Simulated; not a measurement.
# What PBE and PBE0 cost for RbLiCO3

The system is a periodic cell of composition RbLiCO3. A run at the PBE0 level (24 atoms, 4×2×2 k mesh) took 1.9 min, on 6 threads of an Intel Xeon Platinum 8559C (Emerald Rapids). Every run below took under five minutes.

Starting cell: 24 atoms, space group P2_1/c, edges of 6.849, 7.162 and 7.748 Å, angles of 90°, 118.3° and 90°, 13.94 Å³ per atom. Relaxations of cell and atoms, run with an electronic-structure code. Settings: a 2×2×2 k mesh; no spin polarisation. Each run used 6 threads of an Intel Xeon Platinum 8559C (Emerald Rapids).

| Method | Basis | Relaxed volume (Å³/atom) | Gap (eV) | Wall time |
| --- | --- | --- | --- | --- |
| PBE | PAW (an earlier set), 420 eV | 14.76 | 4.37 | 26 s |
| PBEsol | PAW (an earlier set), 420 eV | 13.80 | 4.57 | 17 s |
| r²SCAN | PAW (an earlier set), 500 eV | 13.81 | 5.33 | 34 s |

No ratio to PBE is drawn for r²SCAN, since the runs differ in settings.

Another cell: 24 atoms, space group P2_1/c, edges of 6.819, 7.136 and 7.696 Å, angles of 90°, 117.8° and 90°, 13.81 Å³ per atom. Single point with forces, stress, DOS, Bader charges, populations and fields on a grid, computed with an electronic-structure code. Settings: plane waves to 420 eV with PAW (an earlier set); a 4×2×2 k mesh; no spin polarisation. PBE0 took 1.9 min on 6 threads of an Intel Xeon Platinum 8559C (Emerald Rapids). Result: gap 7.26 eV, pressure −0.4 GPa, largest force 0.510 eV/Å.

The forces show that the atoms are well away from equilibrium.

The PBE0 run was launched with `dft run input.yaml --threads 6 --pin off --max-ram 14336MiB --backend cpu --events-out ev --progress --plain --runs-dir out`.

Times are wall-clock times, each measured once on a shared host, where other jobs can slow it. The times of the program are those of a development build of December 2026. Gaps are read on the k mesh, which can miss the band edges. Results belong to these settings; their convergence is not shown here.
